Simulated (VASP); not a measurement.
# US: results and run times by method

The system is a crystal of composition US. A run at the r²SCAN level (2 atoms, 12×12×12 k mesh) took 11 min in VASP, with 1 MPI rank on an Intel Xeon Platinum 8488C (Sapphire Rapids).

Cell: 2 atoms, space group Fm-3m, edges of 3.863 Å, angles of 60°, 20.37 Å³ per atom. Single points, run with VASP 6.6.1. Settings: a 12×12×12 k mesh.
- PBE (plane waves to 500 eV with PAW (S, U); no spin polarisation): 48 s with 1 MPI rank on an Intel Xeon Platinum 8259CL (Cascade Lake); no gap, pressure −4.6 GPa
- r²SCAN (plane waves to 800 eV with PAW (S, U); spin-polarised; also populations and fields on a grid): 11 min with 1 MPI rank on an Intel Xeon Platinum 8488C (Sapphire Rapids); no gap, pressure 6.0 GPa, net moment 2.61 μB

No ratio is drawn from the two times, since the runs differ in hardware and settings. The time of r²SCAN includes a first step with PBE, which took 2.3 min. A busy host probably lengthened the run of r²SCAN.

Each step of the r²SCAN run was launched with `mpirun -np 1 vasp_std > vasp.out`.

Each time is the wall time of a single run on a shared host, where other jobs can slow it. Some runs may not have reached the lowest state. Results belong to these settings; their convergence is not shown here.
